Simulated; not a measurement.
# How long does CCSD(T) take for Pd2Ag?

Pd2Ag has 3 atoms, and is taken here as neutral and with spin multiplicity 2. A run at the CCSD(T)/def2-TZVPD level (120 basis functions) took 1.7 min, on 4 threads of an Arm Neoverse V2, building on an earlier run. Every run below took under five minutes.

Neighbour distances: Pd–Ag 2.60 Å, Pd–Pd 2.59 Å. Single points, computed with an electronic-structure code. Settings: def2-TZVPD (120 functions); unrestricted; core potential. Each run used 4 threads of an Arm Neoverse V2.
- PBE-D4 (no search from other starts; started from an earlier run): 4.7 s; energy −402.89410 hartree
- r²SCAN-D4 (no search from other starts; started from an earlier run): 11 s; energy −402.96238 hartree
- PBE0-D4: 9.5 s; energy −402.79624 hartree
- CCSD(T) (no frozen orbitals; no search from other starts; started from an earlier run): 1.7 min; energy −401.59696 hartree, correlation energy −1.39455 hartree

No ratio to PBE-D4 is drawn for r²SCAN-D4, PBE0-D4 or CCSD(T), because of different settings or a start from an earlier run. The T1 diagnostic reaches 0.055, so coupled cluster is less dependable here than usual.

The CCSD(T) run was launched with `dft run in.yaml --threads 4 --pin off --events-out ev --progress --plain --max-ram 3916MiB`.

Each time is the wall time of a single run on a shared host, where other jobs can slow it. The times of the program are those of a development build of December 2026. Unless noted, its times include a search for a lower state from other starts. The results hold for the settings shown, and need not be converged.
